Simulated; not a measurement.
# Mo2: results and run times by method

Mo2 has 2 atoms, and is taken here with a charge of +1 and with spin multiplicity 8, which need not be its ground state. A run at the B2PLYP/def2-QZVPP level (162 basis functions) took 11 s, on one NVIDIA H100 GPU and 2 threads of an AMD EPYC 7R13 (Zen 3).

Neighbour distances: Mo–Mo 2.16 Å. Single points, computed with an electronic-structure code. Settings: unrestricted; core potential.

| Method | Basis | Energy (hartree) | Correlation energy (hartree) | Wall time | Hardware | Notes |
| --- | --- | --- | --- | --- | --- | --- |
| PBE | def2-SVP (62 functions) | −135.96481 | – | 25 s | 1 thread, AMD EPYC 7R13 (Zen 3) |  |
| B97M-V | def2-SVP (62 functions) | −135.91642 | – | 1.9 min | 1 thread, AMD EPYC 7R13 (Zen 3) |  |
| r²SCAN | def2-SVP (62 functions) | −135.99134 | – | 56 s | 1 thread, AMD EPYC 7R13 (Zen 3) | also forces |
| HF | def2-SVP (62 functions) | −134.69464 | – | 10 s | 1 thread, AMD EPYC 7R13 (Zen 3) |  |
| B3LYP | def2-SVP (62 functions) | −135.95053 | – | 13 s | 1 thread, AMD EPYC 7R13 (Zen 3) |  |
| PBE0 | def2-SVP (62 functions) | −135.89174 | – | 16 s | 1 thread, AMD EPYC 7R13 (Zen 3) | also forces |
| ωB97M-V | def2-SVP (62 functions) | −135.70525 | – | 41 s | 1 thread, AMD EPYC 7R13 (Zen 3) | also forces |
| B2PLYP | def2-SVP (62 functions) | −135.54139 | – | 21 s | 1 thread, AMD EPYC 7R13 (Zen 3) | 8 frozen orbitals |
| B2PLYP | def2-QZVPP (162 functions) | −135.62290 | – | 11 s | 1 × NVIDIA H100 + 2 threads, AMD EPYC 7R13 (Zen 3) | 8 frozen orbitals |
| RPA@PBE | def2-SVP (62 functions) | −135.03286 | −0.39279 | 24 s | 1 thread, AMD EPYC 7R13 (Zen 3) | 8 frozen orbitals |

No ratio to PBE/def2-SVP is drawn for the higher levels, because of different hardware or settings or searches for a lower state. ⟨S²⟩ of the unrestricted determinant reaches 16.80, against 15.75 for a pure spin state.

The B2PLYP/def2-QZVPP run was launched with `dft run in.yaml --threads 2 --pin off --events-out ev --progress --plain --max-ram 15360MiB --backend cuda --devices 0, --max-vram 18GiB`.

Times are wall-clock times, each measured once on a host shared with other jobs, which makes it rough. Other jobs may have used the GPU too. The program was a development build of December 2026, and later builds may differ in speed. Unless noted, its times include a search for a lower state from other starts. Results belong to these settings; their convergence is not shown here.
